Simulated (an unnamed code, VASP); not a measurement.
# What HSE06 cost for Li32Cl31

The system is a supercell of composition Li32Cl31 with a charge of +1 per cell. A run at the HSE06 level (63 atoms, 1×1×1 shifted k mesh) finished in 10 s in the unnamed code, on one NVIDIA GB200 GPU and 8 threads of an Arm Neoverse V2.

Cell: 63 atoms, edges of 10.133 Å, angles of 90°, 16.51 Å³ per atom. Single point with forces, populations and analysis of states, run with the unnamed code. Settings: plane waves to 420 eV with PAW; a 1×1×1 shifted k mesh; no spin polarisation; symmetry off. HSE06 took 10 s on one NVIDIA GB200 GPU and 8 threads of an Arm Neoverse V2. Result: gap 6.78 eV, largest force 0.030 eV/Å.

The cell is the same as above. Single point with forces and stress, computed with VASP 6.6.1. Settings: plane waves to 520 eV with PAW (Cl, Li_sv); a 1×1×1 shifted k mesh; no spin polarisation; symmetry off. PBEsol result: largest force 0.007 eV/Å.

The HSE06 run was launched with `dft run in.yaml --threads 8 --pin off --max-ram 118750MiB --runs-dir r --events-out ev --progress --plain --backend cuda --devices 0, --max-vram 170GiB`.

Each time is the wall time of a single run on a shared host, where other jobs can slow it. Other jobs may have used the GPU too. The times of the unnamed code are those of a development build of December 2026. Gaps lie between the cell's highest filled and lowest empty level on the k mesh. The results hold for the settings shown, and need not be converged.
